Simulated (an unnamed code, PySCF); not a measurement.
Timings for C4H8F3N: r²SCAN, CCSD(T) and more

C4H8F3N (SMILES CCNCC(F)(F)F) has 16 atoms, and is taken here as neutral and with spin multiplicity 1. A run at the CCSD(T)/def2-SVP level (152 basis functions) took 66 s in the unnamed code, on 4 threads of an Arm Neoverse V1.

Neighbour distances include: C–F 1.34 to 1.35 Å, C–N 1.44 to 1.46 Å, C–C 1.52 to 1.53 Å, N–H 1.02 Å. Single points, computed with the unnamed code. Each one ran with 4 threads of an Arm Neoverse V1.

Method   Basis                       Energy (hartree)  Correlation energy (hartree)  Wall time  Notes
MP2      def2-TZVPP (360 functions)  −510.75329        −1.63409                      11 s       8 frozen orbitals
CCSD(T)  def2-SVP (152 functions)    −509.88032        −1.36921                      66 s       8 frozen orbitals

No cost ratio is given, since the runs differ in settings.

Another geometry was used too. Neighbour distances include: C–F 1.33 to 1.35 Å, C–N 1.44 to 1.45 Å, C–C 1.52 Å, N–H 1.02 Å. NMR calculation, computed with PySCF 2.14.0 (with in-house routines). Settings: pcSseg-1 (176 functions); density fitting; PBE0. Result: mean C shielding 121.8 ppm, mean H shielding 29.71 ppm, HOMO–LUMO gap 8.15 eV.

Another geometry was used too. Neighbour distances include: C–F 1.34 Å, C–N 1.44 to 1.46 Å, C–C 1.52 to 1.54 Å, N–H 1.01 Å. Single point, run with the unnamed code. Settings: def2-SVP (152 functions); no search from other starts. r²SCAN-D4 took 2.6 s on 4 threads of an Arm Neoverse V1. Result: energy −510.89385 hartree.

The CCSD(T)/def2-SVP run was launched with:
    dft run input.yaml --threads 4 --pin off --max-ram 7830MiB --events-out events.jsonl --progress --plain --runs-dir runs

Each time is the wall time of a single run on a shared host, where other jobs can slow it. The times of the unnamed code are those of a development build of December 2026. Unless noted, its times include a search for a lower state from other starts. The results hold for the settings shown, and need not be converged.
